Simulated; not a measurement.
# How long does PBE0 take for SbTe4?

SbTe4 has 5 atoms, and is taken here with a charge of +1 and with spin multiplicity 3, which need not be its ground state. A run at the PBE0-D4/def2-TZVP level (250 basis functions) needed 21 s, on 4 threads of an Intel Xeon 6975P-C (Granite Rapids). Every run below took under a minute.

Neighbour distances: Te–Te 2.74 to 2.77 Å, Sb–Te 2.78 to 2.79 Å. Single points, computed with an electronic-structure code. Settings: def2-TZVP (250 functions); unrestricted; no search from other starts; core potential. Hardware for each run: 4 threads of an Intel Xeon 6975P-C (Granite Rapids).

| Method | Energy (hartree) | Wall time | Notes |
| --- | --- | --- | --- |
| PBE-D4 | −1312.24571 | 5.5 s | started from an earlier run |
| r²SCAN-D4 | −1312.75889 | 10 s | started from an earlier run |
| PBE0-D4 | −1312.30171 | 21 s |  |

No ratio to PBE-D4 is drawn for r²SCAN-D4 or PBE0-D4, because of different settings or a start from an earlier run.

The PBE0-D4 run was launched with `dft run in.yaml --threads 4 --pin off --events-out ev --progress --plain --max-ram 8704MiB`.

Each time is the wall time of a single run on a host shared with other jobs, which makes it rough. The program was a development build of December 2026, and later builds may differ in speed. Results belong to these settings; their convergence is not shown here.
